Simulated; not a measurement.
# CH6AlFSi: results and run times by method

CH6AlFSi (SMILES F[CH]([AlH2])[SiH3]) has 10 atoms, and is taken here as neutral and with spin multiplicity 1. A run at the CCSD(T)/def2-TZVPP level (230 basis functions) needed 1.9 min, on 2 threads of an Arm Neoverse V1.

Neighbour distances include: Si–C 1.89 Å, Al–C 1.98 Å, C–F 1.41 Å, Si–H 1.49 Å. Single points, run with an electronic-structure code. Each run used 2 threads of an Arm Neoverse V1.

| Method | Basis | Energy (hartree) | Correlation energy (hartree) | HOMO–LUMO gap (eV) | Dipole (D) | Wall time | Notes |
| --- | --- | --- | --- | --- | --- | --- | --- |
| BLYP-D4 | def2-TZVPP (230 functions) | −673.49300 | – | 3.88 | – | 3.0 s |  |
| revPBE-D4 | def2-TZVPP (230 functions) | −673.37001 | – | 3.95 | – | 3.2 s |  |
| B97M-V | def2-TZVPP (230 functions) | −673.34908 | – | 4.39 | – | 14 s |  |
| r²SCAN-D4 | def2-TZVPP (230 functions) | −673.38941 | – | 4.47 | 1.27 | 8.0 s | also forces |
| CAM-B3LYP-D4 | def2-TZVPP (230 functions) | −673.48412 | – | 8.28 | – | 4.9 s |  |
| HSE06-D4 | def2-TZVPP (230 functions) | −673.11014 | – | 5.23 | – | 4.9 s |  |
| PBE0-D4 | def2-TZVPP (230 functions) | −673.13017 | – | 6.00 | – | 4.5 s |  |
| B2PLYP | def2-TZVPP (230 functions) | −673.17901 | – | – | – | 8.0 s | 12 frozen orbitals |
| MP2 | def2-QZVPP (434 functions) | −672.38977 | −0.67923 | – | – | 27 s | 12 frozen orbitals |
| RPA@PBE | def2-TZVPP (230 functions) | −672.72807 | −1.09762 | – | – | 8.0 s | 12 frozen orbitals |
| CCSD(T) | def2-TZVPP (230 functions) | −672.38647 | −0.69852 | – | – | 1.9 min | 12 frozen orbitals |

With matching settings and hardware, B2PLYP/def2-TZVPP took about 2.7 times as long as BLYP-D4/def2-TZVPP, RPA@PBE/def2-TZVPP about 2.7 times and CCSD(T)/def2-TZVPP about 39 times. No ratio to BLYP-D4/def2-TZVPP is drawn for r²SCAN-D4/def2-TZVPP or MP2/def2-QZVPP, since the runs differ in settings.

The CCSD(T)/def2-TZVPP run was launched with `dft run in.yaml --threads 2 --pin off --events-out ev --progress --plain --max-ram 4352MiB`.

Each time is the wall time of a single run on a host shared with other jobs, which makes it rough. The program was a development build of December 2026, and later builds may differ in speed. Unless noted, its times include a search for a lower state from other starts. Results belong to these settings; their convergence is not shown here.
